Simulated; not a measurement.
# CH4OSb: results and run times by method

CH4OSb (SMILES [CH3][SbH][O-]) has 7 atoms, and is taken here with a charge of −1 and with spin multiplicity 1. A run at the CCSD(T)/def2-SVPD level (107 basis functions) took 14 s, on 2 threads of an Arm Neoverse V1.

Neighbour distances: Sb–O 1.92 Å, C–Sb 2.25 Å, Sb–H 1.79 Å, C–H 1.10 Å. Single points, computed with an electronic-structure code. Settings: core potential. Hardware for each run: 2 threads of an Arm Neoverse V1.

| Method | Basis | Energy (hartree) | Correlation energy (hartree) | HOMO–LUMO gap (eV) | Wall time | Notes |
| --- | --- | --- | --- | --- | --- | --- |
| PBE0 | def2-TZVPD (169 functions) | −355.91991 | – | 4.35 | 3.6 s | also forces |
| MP2 | def2-TZVPPD (201 functions) | −355.14756 | −0.81146 | – | 4.2 s | 6 frozen orbitals |
| CCSD(T) | def2-SVPD (107 functions) | −354.75023 | −0.56312 | – | 14 s | 6 frozen orbitals |

No ratio to PBE0/def2-TZVPD is drawn for MP2/def2-TZVPPD or CCSD(T)/def2-SVPD, since the runs differ in settings.

Another geometry was used too. Neighbour distances: Sb–O 1.80 Å, C–Sb 2.20 Å, Sb–H 1.93 Å, C–H 1.08 to 1.09 Å. Single point, run with an electronic-structure code. Settings: def2-SVPD (107 functions); no search from other starts; core potential. r²SCAN-D4 took 2.2 s on 2 threads of an Arm Neoverse V1. Result: energy −355.92499 hartree.

The CCSD(T)/def2-SVPD run was launched with `dft run input.yaml --threads 2 --pin off --max-ram 4350MiB --events-out events.jsonl --progress --plain --runs-dir runs`.

Each time is the wall time of a single run on a shared host, where other jobs can slow it. The times of the program are those of a development build of December 2026. Unless noted, its times include a search for a lower state from other starts. Results belong to these settings; their convergence is not shown here.
